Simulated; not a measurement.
The cost of calculations on CHBN

CHBN has 4 atoms, and is taken here as neutral and with spin multiplicity 2. A run at the CCSD(T)/def2-TZVPP level (107 basis functions) needed 4.2 s, on 2 threads of an Arm Neoverse V2. Every run below took under ten seconds.

Neighbour distances: C–N 1.26 Å, B–N 1.43 Å, B–C 1.51 Å, B–H 1.18 Å. Single points, run with an electronic-structure code. Settings: def2-TZVPP (107 functions); unrestricted. Each run used 2 threads of an Arm Neoverse V2.

Method     Energy (hartree)  Correlation energy (hartree)  Wall time  Notes
PBE-D4     −118.08466        –                             0.95 s
r²SCAN-D4  −118.16803        –                             1.9 s
B3LYP-D4   −118.24514        –                             1.2 s
PBE0-D4    −118.09027        –                             1.1 s
ωB97M-V    −118.19968        –                             3.6 s
CCSD(T)    −117.97482        −0.44101                      4.2 s      3 frozen orbitals

No ratio to PBE-D4 is drawn for the higher levels, because of different settings or searches for a lower state.

The CCSD(T) run was launched with:
    dft run in.yaml --threads 2 --pin off --events-out ev --progress --plain --max-ram 4352MiB

Times are wall-clock times, each measured once on a host shared with other jobs, which makes it rough. The times of the program are those of a development build of December 2026. Unless noted, its times include a search for a lower state from other starts. The results hold for the settings shown, and need not be converged.
